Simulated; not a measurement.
# Ge3O3: results and run times by method

Ge3O3 has 6 atoms, and is taken here with a charge of −1 and with spin multiplicity 2. A run at the RPA@PBE/def2-TZVPD level (282 basis functions) finished in 23 s, on 4 threads of an Arm Neoverse V1, building on an earlier run. Every run below took under a minute.

Neighbour distances: Ge–Ge 2.73 to 2.85 Å, Ge–O 1.67 to 1.88 Å. Single points, computed with an electronic-structure code. Settings: def2-TZVPD (282 functions); unrestricted; no search from other starts; started from an earlier run. Each one ran with 4 threads of an Arm Neoverse V1.

| Method | Energy (hartree) | Correlation energy (hartree) | Wall time | Notes |
| --- | --- | --- | --- | --- |
| PBE-D4 | −6455.81589 | – | 12 s | also forces |
| r²SCAN-D4 | −6456.82688 | – | 27 s |  |
| PBE0-D4 | −6455.93122 | – | 23 s |  |
| r²SCAN0-D4 | −6456.71036 | – | 36 s |  |
| PBE-QIDH | −6454.90135 | – | 36 s | 30 frozen orbitals |
| MP2 | −6452.34345 | −1.45329 | 27 s | 30 frozen orbitals |
| RPA@PBE | −6452.89935 | −2.14802 | 23 s | 30 frozen orbitals |

No ratio to PBE-D4 is drawn for the higher levels, since the runs differ in settings.

The RPA@PBE run was launched with `dft run in.yaml --threads 4 --pin off --events-out ev --progress --plain --max-ram 4787MiB`.

Times are wall-clock times, each measured once on a shared host, where other jobs can slow it. The program was a development build of December 2026, and later builds may differ in speed. The results hold for the settings shown, and need not be converged.
